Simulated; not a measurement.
# The cost of calculations on C10H16CoN2O2S2

C10H16CoN2O2S2 has 33 atoms, and is taken here as neutral and with spin multiplicity 2. A run at the RPA@PBE/def2-SVP level (343 basis functions) needed 10 s, on one NVIDIA H100 GPU and 2 threads of an AMD EPYC 7R13 (Zen 3), building on an earlier run. Every run below took under a minute.

Neighbour distances include: Co–O 1.99 Å, Co–N 1.81 Å, C–S 1.61 Å, C–O 1.46 to 1.47 Å. Single points, computed with an electronic-structure code. Settings: unrestricted; no search from other starts. Each run used one NVIDIA H100 GPU and 2 threads of an AMD EPYC 7R13 (Zen 3).

| Method | Basis | Energy (hartree) | Correlation energy (hartree) | Wall time | Notes |
| --- | --- | --- | --- | --- | --- |
| PBE-D4 | def2-SVP (343 functions) | −2827.62099 | – | 12 s | started from an earlier run |
| r²SCAN-D4 | def2-TZVP (649 functions) | −2829.72648 | – | 16 s | density fitting; started from an earlier run |
| HF | 6-31G (211 functions) | −2822.54418 | – | 11 s |  |
| B3LYP-D4 | 6-31G (211 functions) | −2829.53657 | – | 11 s |  |
| PBE0-D4 | def2-SVP (343 functions) | −2827.71870 | – | 14 s | started from an earlier run |
| MP2 | def2-SVP (343 functions) | −2824.81110 | −2.64032 | 15 s | 29 frozen orbitals; started from an earlier run |
| RPA@PBE | def2-SVP (343 functions) | −2826.16608 | −4.30574 | 10 s | 29 frozen orbitals; started from an earlier run |

No ratio to PBE-D4/def2-SVP is drawn for the higher levels, because of different settings or a start from an earlier run. ⟨S²⟩ of the unrestricted determinant reaches 1.32, against 0.75 for a pure spin state.

The RPA@PBE/def2-SVP run was launched with `dft run in.yaml --threads 2 --pin off --events-out ev --progress --plain --max-ram 32768MiB --backend cuda --devices 0, --max-vram 18GiB`.

Times are wall-clock times, each measured once on a shared host, where other jobs can slow it. Other jobs may have used the GPU too. The program was a development build of December 2026, and later builds may differ in speed. Results belong to these settings; their convergence is not shown here.
